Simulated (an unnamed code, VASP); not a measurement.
# How long does HSE06 take for ZrPbO3?

The system is a crystal of composition ZrPbO3. A run at the HSE06 level (5 atoms, 4×4×4 k mesh) needed 34 min in VASP, with 1 MPI rank on an Intel Xeon 6975P-C (Granite Rapids).

Cell: 5 atoms, space group Amm2, edges of 4.117, 4.191 and 4.191 Å, angles of 88.7°, 90° and 90°, 14.46 Å³ per atom. Single points with forces and stress, run with VASP 6.6.1. Settings: plane waves to 520 eV with PAW (O, Pb_d, Zr_sv); no spin polarisation. Each one ran with 1 MPI rank on an Intel Xeon 6975P-C (Granite Rapids).

| Method | k mesh | Gap (eV) | Pressure (GPa) | Largest force (eV/Å) | Wall time | Notes |
| --- | --- | --- | --- | --- | --- | --- |
| PBEsol | 6×6×6 | 2.58 | 0.1 | 0.003 | 33 s |  |
| r²SCAN | 6×6×6 | 3.10 | 2.3 | 0.047 | 2.2 min |  |
| HSE06 | 4×4×4 | 3.69 | 1.0 | 0.113 | 34 min | PRECFOCK = Fast |
| PBE0 | 4×4×4 | 4.38 | 0.9 | 0.098 | 24 min | PRECFOCK = Fast |

No ratio to PBEsol is drawn for r²SCAN, HSE06 or PBE0, since the runs differ in settings. The gap is 0.52 eV wider with r²SCAN than with PBEsol. The times of HSE06 and PBE0 include a first step with PBE, which took 16 s and 14 s. A busy host probably lengthened the run of PBE0.

Starting cell: 5 atoms, space group Amm2, edges of 4.176, 4.277 and 4.277 Å, angles of 88.4°, 90° and 90°, 15.27 Å³ per atom. Relaxations of cell and atoms, run with the unnamed code. Settings: a 6×6×6 k mesh; no spin polarisation. Each run used 4 threads of an Intel Xeon 6975P-C (Granite Rapids).

| Method | Basis | Relaxed volume (Å³/atom) | Gap (eV) | Notes |
| --- | --- | --- | --- | --- |
| PBE | PAW (an earlier set), 420 eV | 15.00 | 2.70 |  |
| r²SCAN | PAW (an earlier set), 500 eV | 14.67 | 3.12 | also fields on a grid |

Each step of the HSE06 run was launched with `mpirun -np 1 vasp_std > vasp.out`.

Each time is the wall time of a single run on a shared host, where other jobs can slow it. The unnamed code was a development build of December 2026. Gaps are read on the k mesh, which can miss the band edges. Results belong to these settings; their convergence is not shown here.
